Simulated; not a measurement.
# CH2OS2: results and run times by method

CH2OS2 has 6 atoms, and is taken here as neutral and with spin multiplicity 1. A run at the CCSD(T)/def2-TZVPP level (174 basis functions) finished in 15 s, on 2 threads of an Intel Xeon 6975P-C (Granite Rapids).

Neighbour distances include: S–O 1.71 Å, C–S 1.69 Å, C–O 1.26 Å, S–H 1.36 Å. Single points, run with an electronic-structure code. Settings: def2-TZVPP (174 functions). Hardware for each run: 2 threads of an Intel Xeon 6975P-C (Granite Rapids).
- PBE-D4: 1.0 s; energy −910.46356 hartree
- r²SCAN-D4: 1.8 s; energy −910.80297 hartree
- B3LYP-D4: 1.5 s; energy −910.95686 hartree
- PBE0-D4: 1.5 s; energy −910.51187 hartree, HOMO–LUMO gap 3.95 eV
- ωB97M-V: 3.5 s; energy −910.82983 hartree
- CCSD(T) (12 frozen orbitals): 15 s; energy −909.74831 hartree, correlation energy −0.81859 hartree

At the same numerical settings on the same kind of machine, r²SCAN-D4 took about 1.8 times as long as PBE-D4, ωB97M-V about 3.5 times and CCSD(T) about 15 times.

The CCSD(T) run was launched with `dft run in.yaml --threads 2 --pin off --events-out ev --progress --plain --max-ram 4352MiB`.

Each time is the wall time of a single run on a host shared with other jobs, which makes it rough. The program was a development build of December 2026, and later builds may differ in speed. Unless noted, its times include a search for a lower state from other starts. Results belong to these settings; their convergence is not shown here.
